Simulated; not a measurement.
How long does r²SCAN take for Y2C3?

The system is a crystal of composition Y2C3. A relaxation of cell and atoms at the r²SCAN level (20 atoms, 6×6×6 k mesh) took 63 s, on 8 threads of an Arm Neoverse V2. Every run below took under five minutes.

Starting cell: 20 atoms, space group I-43d, edges of 7.136 Å, angles of 109.5°, 13.99 Å³ per atom. Relaxations of cell and atoms, computed with an electronic-structure code. Settings: a 6×6×6 k mesh; no spin polarisation.

Method  Basis        Relaxed volume (Å³/atom)  Gap (eV)  Wall time  Hardware                    Notes
PBE     PAW, 420 eV  14.01                     none      52 s       4 threads, Arm Neoverse V2  also fields on a grid
r²SCAN  PAW, 500 eV  14.00                     none      63 s       8 threads, Arm Neoverse V2

No ratio is drawn from the two times, since the runs differ in hardware and settings.

The r²SCAN run was launched with:
    dft run input.yaml --threads 8 --pin off --max-ram 22528MiB --backend cpu --events-out ev --progress --plain --runs-dir out

Times are wall-clock times, each measured once on a host shared with other jobs, which makes it rough. The program was a development build of December 2026, and later builds may differ in speed. The results hold for the settings shown, and need not be converged.
